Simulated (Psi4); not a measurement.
How long does B2GP-PLYP take for HSO3?

HSO3 (SMILES O=[SH](=O)[O-]) has 5 atoms, and is taken here with a charge of −1 and with spin multiplicity 1. A run at the B2GP-PLYP/aug-cc-pwCVTZ level (275 basis functions) took 41 s in Psi4, on 1 thread of an AMD EPYC 7R43 (Zen 3). Every run below took under a minute.

Neighbour distances: S–O 1.46 Å, S–H 1.45 Å. Single points, computed with Psi4 1.11.

Method     Basis                          Energy (hartree)  Correlation energy (hartree)  HOMO–LUMO gap (eV)  Wall time  Hardware                                               Notes
SVWN5      6-311+G** (102 functions)      −621.63248        –                             4.65                9.6 s      1 thread, Intel Xeon 6975P-C (Granite Rapids)          also forces
HF         cc-pVTZ (138 functions)        −622.80797        –                             15.18               5.1 s      1 thread, AMD EPYC 7R43 (Zen 3)                        density fitting
B3LYP      6-31G* (66 functions)          −624.44395        –                             8.62                11 s       1 thread, AMD EPYC 7R43 (Zen 3)                        Cartesian functions; also forces
PBE0       def2-SVP (65 functions)        −623.77042        –                             8.12                9.6 s      1 thread, Intel Xeon 6975P-C (Granite Rapids)          also forces
B2GP-PLYP  aug-cc-pwCVTZ (275 functions)  −624.32212        –                             –                   41 s       1 thread, AMD EPYC 7R43 (Zen 3)                        8 frozen orbitals; unrestricted; density fitting; density fitting for correlation
MP2        6-311+G** (102 functions)      −623.49756        −0.75934                      –                   11 s       1 thread, Intel Xeon Platinum 8488C (Sapphire Rapids)  8 frozen orbitals
CCSD(T)    6-311+G** (102 functions)      −623.52498        −0.78676                      –                   46 s       1 thread, Intel Xeon 6975P-C (Granite Rapids)          8 frozen orbitals

No ratio to SVWN5/6-311+G** is drawn for the higher levels, since the runs differ in hardware or settings. MP2/6-311+G** gives 97 % of the correlation energy of CCSD(T)/6-311+G**.

The B2GP-PLYP/aug-cc-pwCVTZ run was launched with:
    psi4 calc.dat calc.out -n 1

Each time is the wall time of a single run on a shared host, where other jobs can slow it. Results belong to these settings; their convergence is not shown here.
